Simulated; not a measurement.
C4H7GaO: results and run times by method

C4H7GaO (SMILES C#C[CH2][Ga]([CH3])[OH]) has 13 atoms, and is taken here as neutral and with spin multiplicity 1. A run at the CCSD(T)/def2-SVP level (137 basis functions) finished in 84 s, on 2 threads of an AMD EPYC (Zen 3). Every run below took under five minutes.

Neighbour distances include: Ga–O 1.79 Å, Ga–C 1.95 to 2.00 Å, C–C 1.22 to 1.44 Å, O–H 0.97 Å. Single points, computed with an electronic-structure code. Hardware for each run: 2 threads of an AMD EPYC (Zen 3).

Method   Basis                       Energy (hartree)  Correlation energy (hartree)  Wall time  Notes
MP2      def2-TZVPP (301 functions)  −2154.85082       −1.12736                      27 s       14 frozen orbitals
CCSD(T)  def2-SVP (137 functions)    −2154.21308       −1.00809                      84 s       14 frozen orbitals

No ratio is drawn from the two times, since the runs differ in settings.

Another geometry was used too. Neighbour distances include: Ga–O 1.73 Å, Ga–C 2.04 to 2.09 Å, C–C 1.20 to 1.44 Å, O–H 0.95 Å. Single point, computed with an electronic-structure code. Settings: def2-SVP (137 functions); no search from other starts. r²SCAN-D4 took 6.0 s on 2 threads of an AMD EPYC (Zen 3). Result: energy −2156.10987 hartree, HOMO–LUMO gap 4.96 eV.

The CCSD(T)/def2-SVP run was launched with:
    dft run input.yaml --threads 2 --pin off --max-ram 5220MiB --events-out events.jsonl --progress --plain --runs-dir runs

Each time is the wall time of a single run on a shared host, where other jobs can slow it. The program was a development build of December 2026, and later builds may differ in speed. Unless noted, its times include a search for a lower state from other starts. The results hold for the settings shown, and need not be converged.
